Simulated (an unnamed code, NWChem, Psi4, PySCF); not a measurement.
CH4O at 18 levels of theory: results, times and hardware

CH4O has 6 atoms, and is taken here with a charge of +1 and with spin multiplicity 2. A run at the CCSD(T)/def2-TZVP level (86 basis functions) finished in 23 s in the unnamed code, on 1 thread of an Arm Neoverse V2.

Neighbour distances: C–O 1.41 Å, O–H 0.96 Å, C–H 1.09 to 1.10 Å. Single points, run with the unnamed code. Settings: unrestricted.

Method    Basis                     Energy (hartree)  Correlation energy (hartree)  Wall time  Hardware                   Notes
PBE       def2-TZVP (86 functions)  −115.23793        –                             3.9 s      1 thread, Arm Neoverse V2
SVWN5     def2-TZVP (86 functions)  −114.43876        –                             2.3 s      1 thread, Arm Neoverse V2
r²SCAN    def2-TZVP (86 functions)  −115.31068        –                             6.6 s      1 thread, Arm Neoverse V2
HF        def2-TZVP (86 functions)  −114.73612        –                             1.6 s      1 thread, Arm Neoverse V2
B3LYP     def2-TZVP (86 functions)  −115.37597        –                             4.8 s      1 thread, Arm Neoverse V2
PBE0      def2-TZVP (86 functions)  −115.24104        –                             4.8 s      1 thread, Arm Neoverse V2
ωB97M-V   def2-TZVP (86 functions)  −115.31436        –                             36 s       1 thread, Arm Neoverse V2
B2PLYP    def2-TZVP (86 functions)  −115.27501        –                             6.0 s      1 thread, Arm Neoverse V2  2 frozen orbitals
MP2       def2-TZVP (86 functions)  −115.09263        −0.35651                      1.7 s      1 thread, Arm Neoverse V2  2 frozen orbitals
RPA@PBE   def2-TZVP (86 functions)  −115.33756        −0.64326                      6.6 s      1 thread, Arm Neoverse V2  2 frozen orbitals
CCSD(T)   def2-TZVP (86 functions)  −115.13972        −0.40360                      23 s       1 thread, Arm Neoverse V2  2 frozen orbitals
CCSDT     STO-3G (14 functions)     −113.38942        −0.11091                      0.86 s     1 thread, Arm Neoverse V1  2 frozen orbitals
CCSDT(Q)  STO-3G (14 functions)     −113.38949        −0.11098                      1.1 s      1 thread, Arm Neoverse V1  2 frozen orbitals
CCSDTQ    STO-3G (14 functions)     −113.38950        −0.11099                      34 s       1 thread, Arm Neoverse V1  2 frozen orbitals
full CI   STO-3G (14 functions)     −113.38950        –                             5.7 s      1 thread, Arm Neoverse V1  2 frozen orbitals

No ratio to PBE/def2-TZVP is drawn for the higher levels, because of different hardware or settings or searches for a lower state. MP2/def2-TZVP gives 88 % of the correlation energy of CCSD(T)/def2-TZVP.

The geometry is the same as above. Single points, run with Psi4 1.11. Settings: def2-TZVP (86 functions); unrestricted.

Method  Energy (hartree)  Correlation energy (hartree)  Hardware                                              Notes
PBE     −115.23793        –                             1 thread, Intel Xeon Platinum 8259CL (Cascade Lake)
r²SCAN  −115.31068        –                             1 thread, Intel Xeon Platinum 8259CL (Cascade Lake)   also forces
HF      −114.73612        –                             1 thread, AMD EPYC 9B45 (Zen 5)
PBE0    −115.24104        –                             1 thread, Intel Xeon Platinum 8259CL (Cascade Lake)
B2PLYP  −115.27498        –                             1 thread, AMD EPYC 9B45 (Zen 5)                       2 frozen orbitals; density fitting for correlation
MP2     −115.09263        −0.35651                      1 thread, AMD EPYC 9B45 (Zen 5)                       2 frozen orbitals
MP3     −115.11866        −0.38254                      1 thread, Intel Xeon Platinum 8559C (Emerald Rapids)  2 frozen orbitals
CCSD    −115.12738        −0.39126                      1 thread, AMD EPYC 9B45 (Zen 5)                       2 frozen orbitals

No ratio to PBE is drawn for the higher levels, since the runs differ in hardware or settings. MP2 gives 91 % of the correlation energy of CCSD. The T1 diagnostic reaches 0.049, so coupled cluster is less dependable here than usual.

The geometry is the same as above. Single points, computed with PySCF 2.14.0. Settings: STO-3G (14 functions); unrestricted. Hardware for each run: 1 thread of an Arm Neoverse V1.

Method   Energy (hartree)  Correlation energy (hartree)  Notes
PBE      −113.72520        –
r²SCAN   −113.81450        –
HF       −113.27851        –
B3LYP    −113.85930        –
B2PLYP   −113.69369        –                             2 frozen orbitals
MP2      −113.35762        −0.07911                      2 frozen orbitals
CISD     −113.38343        −0.10492                      2 frozen orbitals
CCSD(T)  −113.38912        −0.11062                      2 frozen orbitals
CCSDT    −113.38942        −0.11091                      2 frozen orbitals

CCSDT lies 0.30 millihartree below CCSD(T).

The geometry is the same as above. Single points, run with NWChem 7.3.0. Settings: def2-TZVP (86 functions); unrestricted.

Method   Energy (hartree)  Correlation energy (hartree)  Hardware                                              Notes
PBE      −115.23793        –                             1 thread, Intel Xeon 6975P-C (Granite Rapids)
r²SCAN   −115.31068        –                             1 thread, Intel Xeon 6975P-C (Granite Rapids)
B3LYP    −115.37597        –                             1 thread, Intel Xeon Platinum 8559C (Emerald Rapids)
B2PLYP   −115.27501        –                             1 thread, Intel Xeon Platinum 8559C (Emerald Rapids)  2 frozen orbitals
MP3      −115.11866        −0.38254                      1 thread, Intel Xeon Platinum 8559C (Emerald Rapids)  2 frozen orbitals
CCSD(T)  −115.13972        −0.40360                      1 thread, AMD EPYC 7R43 (Zen 3)                       2 frozen orbitals

The CCSD(T)/def2-TZVP (unnamed code) run was launched with:
    dft run input.yaml --threads 1 --pin off --max-ram 3480MiB --events-out events.jsonl --progress --plain --runs-dir runs

Each time is the wall time of a single run on a host shared with other jobs, which makes it rough. The times of the unnamed code are those of a development build of December 2026. Unless noted, its times include a search for a lower state from other starts. The results hold for the settings shown, and need not be converged.
